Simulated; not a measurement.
# C4H5FN2Si: results and run times by method

C4H5FN2Si (SMILES Fc1ncc([SiH3])cn1) has 13 atoms, and is taken here as neutral and with spin multiplicity 1. A run at the CCSD(T)/def2-SVP level (141 basis functions) needed 32 s, on 2 threads of an Intel Xeon Platinum 8488C (Sapphire Rapids).

Neighbour distances include: Si–C 1.88 Å, C–F 1.31 Å, C–N 1.32 to 1.33 Å, C–C 1.40 Å. Single points, run with an electronic-structure code. Hardware for each run: 2 threads of an Intel Xeon Platinum 8488C (Sapphire Rapids).

| Method | Basis | Energy (hartree) | Correlation energy (hartree) | Wall time | Notes |
| --- | --- | --- | --- | --- | --- |
| MP2 | def2-TZVPP (329 functions) | −653.17386 | −1.37011 | 16 s | 12 frozen orbitals |
| CCSD(T) | def2-SVP (141 functions) | −652.46852 | −1.18910 | 32 s | 12 frozen orbitals |

No cost ratio is given, since the runs differ in settings.

Another geometry was used too. Neighbour distances include: Si–C 1.89 Å, C–F 1.33 Å, C–N 1.31 to 1.32 Å, C–C 1.39 Å. Single point, run with an electronic-structure code. Settings: def2-SVP (141 functions); no search from other starts. r²SCAN-D4 took 2.1 s on 2 threads of an Intel Xeon Platinum 8488C (Sapphire Rapids). Result: energy −653.68499 hartree, HOMO–LUMO gap 4.11 eV.

The CCSD(T)/def2-SVP run was launched with `dft run input.yaml --threads 2 --pin off --max-ram 5220MiB --events-out events.jsonl --progress --plain --runs-dir runs`.

Times are wall-clock times, each measured once on a shared host, where other jobs can slow it. The program was a development build of December 2026, and later builds may differ in speed. Unless noted, its times include a search for a lower state from other starts. The results hold for the settings shown, and need not be converged.
